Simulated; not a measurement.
# What PBE and PBE0 cost for Ga4

Ga4 has 4 atoms, and is taken here as neutral and with spin multiplicity 3, which need not be its ground state. A run at the PBE0-D4/def2-TZVP level (192 basis functions) needed 14 s, on 4 threads of an Arm Neoverse V2. Every run below took under a minute.

Neighbour distances: Ga–Ga 2.87 Å. Single points, computed with an electronic-structure code. Settings: def2-TZVP (192 functions); unrestricted; no search from other starts. Each run used 4 threads of an Arm Neoverse V2.

| Method | Energy (hartree) | Wall time | Notes |
| --- | --- | --- | --- |
| PBE-D4 | −7698.27722 | 4.3 s | started from an earlier run |
| r²SCAN-D4 | −7699.36130 | 16 s | started from an earlier run |
| PBE0-D4 | −7698.40556 | 14 s |  |

No ratio to PBE-D4 is drawn for r²SCAN-D4 or PBE0-D4, because of different settings or a start from an earlier run.

The PBE0-D4 run was launched with `dft run in.yaml --threads 4 --pin off --events-out ev --progress --plain --max-ram 4787MiB`.

Each time is the wall time of a single run on a shared host, where other jobs can slow it. The times of the program are those of a development build of December 2026. Results belong to these settings; their convergence is not shown here.
